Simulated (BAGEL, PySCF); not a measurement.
# GaHBrCl: results and run times by method

GaHBrCl (SMILES [Cl][GaH][Br]) has 4 atoms, and is taken here as neutral and with spin multiplicity 1. A run at the G₀W₀@r2SCAN/cc-pV(T+d)Z level (139 basis functions) needed 2.0 min in PySCF, on 1 thread of an Intel Xeon at 2.5 GHz (Skylake/Cascade Lake). Every run below took under five minutes.

Neighbour distances: Ga–Br 2.27 Å, Ga–Cl 2.13 Å, Ga–H 1.55 Å. Single points, computed with PySCF 2.14.0. Settings: cc-pV(T+d)Z (139 functions).
- HF: 12 s on 1 thread of an Arm Neoverse V1; energy −4955.97345 hartree, HOMO–LUMO gap 12.58 eV, dipole 1.76 D
- G₀W₀@r2SCAN: 2.0 min on 1 thread of an Intel Xeon at 2.5 GHz (Skylake/Cascade Lake); HOMO–LUMO gap 10.42 eV

No ratio is drawn from the two times, since the runs differ in hardware and settings. The GW gap is that between quasiparticle levels.

The geometry is the same as above. Single points, run with BAGEL 1.2.2. Settings: aug-cc-pVDZ (108 functions); density fitting with qzvpp-jkfit. Each run used 1 thread of an Arm Neoverse V1.
- HF: 4.5 s; energy −4955.81267 hartree, HOMO–LUMO gap 12.16 eV, dipole 1.80 D
- B3LYP: 18 s; energy −4959.95718 hartree, HOMO–LUMO gap 6.27 eV, dipole 1.60 D

With matching settings and hardware, B3LYP took about 3.9 times as long as HF.

The G₀W₀@r2SCAN/cc-pV(T+d)Z run was launched with `OMP_NUM_THREADS=1 python job.py`.

Times are wall-clock times, each measured once on a host shared with other jobs, which makes it rough. Results belong to these settings; their convergence is not shown here.
